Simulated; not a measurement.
# C2H10N2Si at 8 levels of theory: results, times and hardware

C2H10N2Si (SMILES CC(N)[SiH2]N) has 15 atoms, and is taken here as neutral and with spin multiplicity 1. A run at the CCSD(T)/def2-TZVPP level (306 basis functions) finished in 12 min, on 4 threads of an Arm Neoverse V2.

Neighbour distances include: Si–N 1.73 Å, Si–C 1.89 Å, C–N 1.46 Å, C–C 1.52 Å. Single points, computed with an electronic-structure code. Each run used 4 threads of an Arm Neoverse V2.

| Method | Basis | Energy (hartree) | Correlation energy (hartree) | HOMO–LUMO gap (eV) | Dipole (D) | Wall time | Notes |
| --- | --- | --- | --- | --- | --- | --- | --- |
| PBE-D4 | def2-TZVPP (306 functions) | −480.94456 | – | 4.97 | 1.29 | 2.8 s | also forces |
| r²SCAN-D4 | def2-TZVPP (306 functions) | −481.20123 | – | 5.79 | 1.28 | 5.5 s | also forces |
| B3LYP-D4 | def2-TZVPP (306 functions) | −481.38832 | – | 6.71 | 1.23 | 5.5 s | also forces |
| PBE0-D4 | def2-TZVPP (306 functions) | −480.99780 | – | 7.20 | – | 3.2 s |  |
| ωB97X-V | def2-TZVPP (306 functions) | −481.23857 | – | 11.55 | – | 8.5 s |  |
| B2PLYP | def2-TZVPP (306 functions) | −481.05137 | – | – | – | 6.5 s | 9 frozen orbitals |
| MP2 | def2-QZVPP (598 functions) | −480.49620 | −0.97563 | – | – | 31 s | 9 frozen orbitals |
| CCSD(T) | def2-TZVPP (306 functions) | −480.50473 | −1.00290 | – | – | 12 min | 9 frozen orbitals |

On like hardware and at like settings, r²SCAN-D4/def2-TZVPP took about 2.0 times as long as PBE-D4/def2-TZVPP, and B3LYP-D4/def2-TZVPP about 2.0 times. No ratio to PBE-D4/def2-TZVPP is drawn for the other higher levels, since the runs differ in settings.

The CCSD(T)/def2-TZVPP run was launched with `dft run in.yaml --threads 4 --pin off --events-out ev --progress --plain --max-ram 10444MiB`.

Times are wall-clock times, each measured once on a host shared with other jobs, which makes it rough. The times of the program are those of a development build of December 2026. Unless noted, its times include a search for a lower state from other starts. The results hold for the settings shown, and need not be converged.
